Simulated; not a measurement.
# How long does MP2 take for Ge2Te4?

Ge2Te4 has 6 atoms, and is taken here as neutral and with spin multiplicity 1. A run at the MP2/def2-TZVP level (296 basis functions) finished in 20 s, on 4 threads of an Arm Neoverse V2, building on an earlier run. Every run below took under a minute.

Neighbour distances: Te–Te 2.75 Å, Ge–Te 2.40 to 2.82 Å. Single points, computed with an electronic-structure code. Settings: def2-TZVP (296 functions); no search from other starts; core potential; started from an earlier run. Hardware for each run: 4 threads of an Arm Neoverse V2.
- BLYP-D4: 6.0 s; energy −5226.26157 hartree, HOMO–LUMO gap 1.44 eV
- PBE-D4 (also forces): 7.0 s; energy −5225.68937 hartree, HOMO–LUMO gap 1.50 eV, dipole 2.65 D
- r²SCAN-D4: 12 s; energy −5226.71233 hartree, HOMO–LUMO gap 1.72 eV
- LC-ωPBE: 10 s; energy −5225.82003 hartree, HOMO–LUMO gap 6.99 eV
- PBE0-D4: 16 s; energy −5225.84456 hartree, HOMO–LUMO gap 2.98 eV
- MP2 (34 frozen orbitals): 20 s; energy −5221.22434 hartree, correlation energy −2.32198 hartree

No ratio to PBE-D4 is drawn for the higher levels, since the runs differ in settings.

The MP2 run was launched with `dft run in.yaml --threads 4 --pin off --events-out ev --progress --plain --max-ram 4787MiB`.

Each time is the wall time of a single run on a host shared with other jobs, which makes it rough. The times of the program are those of a development build of December 2026. Results belong to these settings; their convergence is not shown here.
